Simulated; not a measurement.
Timings for FeI2: PBE, RPA@PBE and more

FeI2 has 3 atoms, and is taken here as neutral and with spin multiplicity 3, which need not be its ground state. A run at the RPA@PBE/def2-TZVP level (145 basis functions) took 27 s, on 2 threads of an Intel Xeon 6975P-C (Granite Rapids), building on an earlier run. Every run below took under five minutes.

Neighbour distances: Fe–I 2.46 Å. Single points, computed with an electronic-structure code. Settings: def2-TZVP (145 functions); unrestricted; no search from other starts; core potential; started from an earlier run. Each one ran with 2 threads of an Intel Xeon 6975P-C (Granite Rapids).

Method     Energy (hartree)  Correlation energy (hartree)  Wall time  Notes
PBE-D4     −1858.95713       –                             15 s
revPBE-D4  −1859.20224       –                             15 s
r²SCAN-D4  −1859.42648       –                             33 s
HF         −1855.82756       –                             22 s
B3LYP-D4   −1859.43382       –                             30 s
HSE06-D4   −1858.99952       –                             17 s
PBE0-D4    −1859.00856       –                             67 s
B2PLYP     −1858.64777       –                             67 s       13 frozen orbitals
MP2        −1857.22649       −1.39893                      20 s       13 frozen orbitals
RPA@PBE    −1857.61810       −1.93729                      27 s       13 frozen orbitals

No ratio to PBE-D4 is drawn for the higher levels, because of a start from an earlier run. ⟨S²⟩ of the unrestricted determinant reaches 3.01, against 2.00 for a pure spin state.

The RPA@PBE run was launched with:
    dft run in.yaml --threads 2 --pin off --events-out ev --progress --plain --max-ram 4352MiB

Each time is the wall time of a single run on a shared host, where other jobs can slow it. The program was a development build of December 2026, and later builds may differ in speed. Results belong to these settings; their convergence is not shown here.
